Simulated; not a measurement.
# What PBE and CCSD(T) cost for SiH2SeS

SiH2SeS has 5 atoms, and is taken here as neutral and with spin multiplicity 1. A run at the CCSD(T)/def2-TZVPP level (160 basis functions) needed 10 s, on 2 threads of an Intel Xeon at 2.6 GHz. Every run below took under a minute.

Neighbour distances: Si–Se 2.07 Å, Si–S 2.10 Å, S–H 1.35 Å, Si–H 1.48 Å. Single points, computed with an electronic-structure code. Settings: def2-TZVPP (160 functions). Each one ran with 2 threads of an Intel Xeon at 2.6 GHz.
- PBE-D4: 1.4 s; energy −3089.84017 hartree
- r²SCAN-D4: 2.7 s; energy −3090.45186 hartree
- B3LYP-D4: 2.1 s; energy −3090.59506 hartree
- PBE0-D4: 2.0 s; energy −3089.97347 hartree, HOMO–LUMO gap 4.70 eV
- ωB97M-V: 6.0 s; energy −3090.33353 hartree
- CCSD(T) (19 frozen orbitals): 10 s; energy −3088.15635 hartree, correlation energy −0.61081 hartree

With matching settings and hardware, r²SCAN-D4 took about 1.9 times as long as PBE-D4, ωB97M-V about 4.3 times and CCSD(T) about 7.2 times.

The CCSD(T) run was launched with `dft run in.yaml --threads 2 --pin off --events-out ev --progress --plain --max-ram 4352MiB`.

Times are wall-clock times, each measured once on a shared host, where other jobs can slow it. The times of the program are those of a development build of December 2026. Unless noted, its times include a search for a lower state from other starts. Results belong to these settings; their convergence is not shown here.
